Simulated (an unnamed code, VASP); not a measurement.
# The cost of calculations on GeSi3

The system is a crystal of composition GeSi3. A relaxation of cell and atoms at the r²SCAN level (4 atoms, 12×12×12 k mesh) needed 26 s in the unnamed code, on 1 thread of an Intel Xeon 6975P-C (Granite Rapids).

Starting cell: 4 atoms, space group Pm-3m, edges of 3.936 Å, angles of 90°, 15.25 Å³ per atom. Relaxation of cell and atoms, computed with the unnamed code. Settings: plane waves to 500 eV with PAW; a 12×12×12 k mesh; no spin polarisation. r²SCAN took 26 s on 1 thread of an Intel Xeon 6975P-C (Granite Rapids). Result: relaxed volume 15.49 Å³/atom, no gap.

Another cell: 4 atoms, space group Pm-3m, edges of 4.003 Å, angles of 90°, 16.04 Å³ per atom. Single point, run with VASP 6.6.1. Settings: plane waves to 500 eV with PAW (Ge_d, Si); a 12×12×12 k mesh; no spin polarisation; symmetry off; PBE. Result: no gap, pressure 0.0 GPa.

The r²SCAN run was launched with `dft run input.yaml --threads 1 --pin off --max-ram 2560MiB --backend cpu --events-out ev --progress --plain --runs-dir out`.

Each time is the wall time of a single run on a shared host, where other jobs can slow it. The unnamed code was a development build of December 2026, and later builds may differ in speed. Results belong to these settings; their convergence is not shown here.
